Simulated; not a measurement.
# AgPHOF3 at 4 levels of theory: results, times and hardware

AgPHOF3 has 7 atoms, and is taken here as neutral and with spin multiplicity 1. A run at the CCSD(T)/def2-SVP level (110 basis functions) took 15 s, on 2 threads of an Intel Xeon 6975P-C (Granite Rapids). Every run below took under a minute.

Neighbour distances include: Ag–P 2.33 Å, Ag–F 2.30 Å, P–F 1.61 Å, P–O 1.48 Å. Single points, run with an electronic-structure code. Settings: core potential. Hardware for each run: 2 threads of an Intel Xeon 6975P-C (Granite Rapids).
- PBE0 (def2-TZVPD, 252 functions; also forces): 6.0 s; energy −863.52215 hartree, HOMO–LUMO gap 5.05 eV, dipole 9.23 D
- MP2 (def2-TZVPP, 236 functions; 9 frozen orbitals): 3.6 s; energy −862.75595 hartree, correlation energy −1.83522 hartree
- CCSD(T) (def2-SVP, 110 functions; 9 frozen orbitals): 15 s; energy −861.49414 hartree, correlation energy −1.23889 hartree

No ratio to PBE0/def2-TZVPD is drawn for MP2/def2-TZVPP or CCSD(T)/def2-SVP, since the runs differ in settings.

Another geometry was used too. Neighbour distances include: Ag–P 2.39 Å, Ag–F 2.39 Å, P–F 1.65 Å, P–O 1.45 Å. Single point, run with an electronic-structure code. Settings: def2-SVP (110 functions); no search from other starts; core potential. r²SCAN-D4 took 1.1 s on 2 threads of an Intel Xeon 6975P-C (Granite Rapids). Result: energy −863.21929 hartree, HOMO–LUMO gap 3.60 eV.

The CCSD(T)/def2-SVP run was launched with `dft run input.yaml --threads 2 --pin off --max-ram 5220MiB --events-out events.jsonl --progress --plain --runs-dir runs`.

Each time is the wall time of a single run on a shared host, where other jobs can slow it. The program was a development build of December 2026, and later builds may differ in speed. Unless noted, its times include a search for a lower state from other starts. Results belong to these settings; their convergence is not shown here.
